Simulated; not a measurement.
# How long does MP2 take for C5H11CuSSe?

C5H11CuSSe has 19 atoms, and is taken here as neutral and with spin multiplicity 3, which need not be its ground state. A run at the MP2/def2-SVP level (206 basis functions) finished in 18 s, on 4 threads of an Arm Neoverse V2, building on an earlier run. Every run below took under a minute.

Neighbour distances include: Cu–Se 2.39 Å, Cu–S 2.40 Å, C–Se 1.97 Å, C–S 1.85 to 1.86 Å. Single points, computed with an electronic-structure code. Settings: unrestricted; no search from other starts. Hardware for each run: 4 threads of an Arm Neoverse V2.

| Method | Basis | Energy (hartree) | Correlation energy (hartree) | Wall time | Notes |
| --- | --- | --- | --- | --- | --- |
| PBE-D4 | def2-SVP (206 functions) | −4635.56006 | – | 9.0 s | started from an earlier run |
| r²SCAN-D4 | def2-SVP (206 functions) | −4636.43525 | – | 22 s | started from an earlier run |
| HF | 6-31G (134 functions) | −4631.27562 | – | 8.0 s |  |
| B3LYP-D4 | 6-31G (134 functions) | −4636.75264 | – | 16 s |  |
| PBE0-D4 | def2-SVP (206 functions) | −4635.70174 | – | 9.5 s | started from an earlier run |
| PBE-QIDH | def2-SVP (206 functions) | −4634.82135 | – | 34 s | 28 frozen orbitals; started from an earlier run |
| MP2 | def2-SVP (206 functions) | −4632.55339 | −1.31092 | 18 s | 28 frozen orbitals; started from an earlier run |

At the same numerical settings on the same kind of machine, B3LYP-D4/6-31G took about 1.9 times as long as HF/6-31G. No ratio to HF/6-31G is drawn for PBE0-D4/def2-SVP, PBE-QIDH/def2-SVP or MP2/def2-SVP, since the runs differ in settings.

The MP2/def2-SVP run was launched with `dft run in.yaml --threads 4 --pin off --events-out ev --progress --plain --max-ram 4787MiB`.

Each time is the wall time of a single run on a shared host, where other jobs can slow it. The times of the program are those of a development build of December 2026. The results hold for the settings shown, and need not be converged.
